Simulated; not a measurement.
# How long does CCSD(T) take for AsH6O?

AsH6O has 8 atoms, and is taken here with a charge of +1 and with spin multiplicity 1. A run at the CCSD(T)/def2-TZVPP level (163 basis functions) took 6.0 s, on 4 threads of an AMD EPYC 9R45 (Zen 5). Every run below took under ten seconds.

Neighbour distances: As–H 1.49 to 1.56 Å, O–H 0.96 Å. No bond of normal length joins H2O and AsH4, which come within 1.61 Å. Single points, run with an electronic-structure code. Settings: def2-TZVPP (163 functions). Each one ran with 4 threads of an AMD EPYC 9R45 (Zen 5).
- PBE-D4: 0.35 s; energy −2314.02065 hartree
- r²SCAN-D4: 0.65 s; energy −2314.39496 hartree
- B3LYP-D4: 0.50 s; energy −2314.50054 hartree
- PBE0-D4: 0.50 s; energy −2314.09089 hartree, HOMO–LUMO gap 9.56 eV
- ωB97M-V: 1.1 s; energy −2314.26997 hartree
- CCSD(T) (10 frozen orbitals): 6.0 s; energy −2312.90439 hartree, correlation energy −0.59003 hartree

At the same numerical settings on the same kind of machine, CCSD(T) took about 5.2 times as long as ωB97M-V.

The CCSD(T) run was launched with `dft run in.yaml --threads 4 --pin off --events-out ev --progress --plain --max-ram 9574MiB`.

Times are wall-clock times, each measured once on a shared host, where other jobs can slow it. The times of the program are those of a development build of December 2026. Unless noted, its times include a search for a lower state from other starts. Results belong to these settings; their convergence is not shown here.
